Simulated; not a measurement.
# Ga8As5P3: results and run times by method

The system is a periodic cell of composition Ga8As5P3. A run at the HSE06 level (64 atoms, 1×1×1 k mesh) finished in 40 s, on one NVIDIA GB300 GPU and 8 threads of an Arm Neoverse V2. Every run below took under a minute.

Cell: 64 atoms, space group P1, edges of 11.151 Å, angles of 90°, 21.66 Å³ per atom. Single point with forces, populations and analysis of states, run with an electronic-structure code. Settings: plane waves to 420 eV with PAW; a 1×1×1 k mesh; no spin polarisation. HSE06 took 40 s on one NVIDIA GB300 GPU and 8 threads of an Arm Neoverse V2. Result: gap 1.93 eV, largest force 0.081 eV/Å.

Starting cell: 64 atoms, space group P1, edges of 11.152 Å, angles of 90°, 21.67 Å³ per atom. Relaxation of the atoms and part of the cell, computed with an electronic-structure code. Further output: populations. Settings: plane waves to 420 eV with PAW; a 1×1×1 shifted k mesh; no spin polarisation; symmetry off. PBEsol took 7.7 s on one NVIDIA GB300 GPU and 8 threads of an Arm Neoverse V2. Result: relaxed volume 21.66 Å³/atom, gap 1.47 eV.

The HSE06 run was launched with `dft run in.yaml --threads 8 --pin off --max-ram 118750MiB --runs-dir r --events-out ev --progress --plain --backend cuda --devices 0,`.

Times are wall-clock times, each measured once on a host shared with other jobs, which makes it rough. Other jobs may have used the GPU too. The times of the program are those of a development build of December 2026. Gaps are read on the k mesh, which can miss the band edges. The results hold for the settings shown, and need not be converged.
